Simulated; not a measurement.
# The cost of calculations on Si2Se4

Si2Se4 has 6 atoms, and is taken here as neutral and with spin multiplicity 3, which need not be its ground state. A run at the MP2/def2-TZVP level (266 basis functions) took 35 s, on 4 threads of an Arm Neoverse V2, building on an earlier run. Every run below took under a minute.

Neighbour distances: Si–Se 2.08 to 2.34 Å. Single points, run with an electronic-structure code. Settings: unrestricted; no search from other starts. Each one ran with 4 threads of an Arm Neoverse V2.
- LDA (def2-TZVP, 266 functions; started from an earlier run): 7.0 s; energy −10169.40487 hartree
- PBE-D4 (def2-TZVP, 266 functions; started from an earlier run): 13 s; energy −10183.65046 hartree
- r²SCAN-D4 (def2-TZVP, 266 functions; started from an earlier run): 34 s; energy −10185.26828 hartree
- HF (STO-3G, 90 functions): 3.6 s; energy −10065.56700 hartree
- PBE0-D4 (def2-TZVP, 266 functions; started from an earlier run): 39 s; energy −10183.99405 hartree
- MP2 (def2-TZVP, 266 functions; 46 frozen orbitals; started from an earlier run): 35 s; energy −10178.62877 hartree, correlation energy −1.23434 hartree

No ratio to PBE-D4/def2-TZVP is drawn for r²SCAN-D4/def2-TZVP, PBE0-D4/def2-TZVP or MP2/def2-TZVP, because of a start from an earlier run.

The MP2/def2-TZVP run was launched with `dft run in.yaml --threads 4 --pin off --events-out ev --progress --plain --max-ram 4787MiB`.

Times are wall-clock times, each measured once on a shared host, where other jobs can slow it. The times of the program are those of a development build of December 2026. Results belong to these settings; their convergence is not shown here.
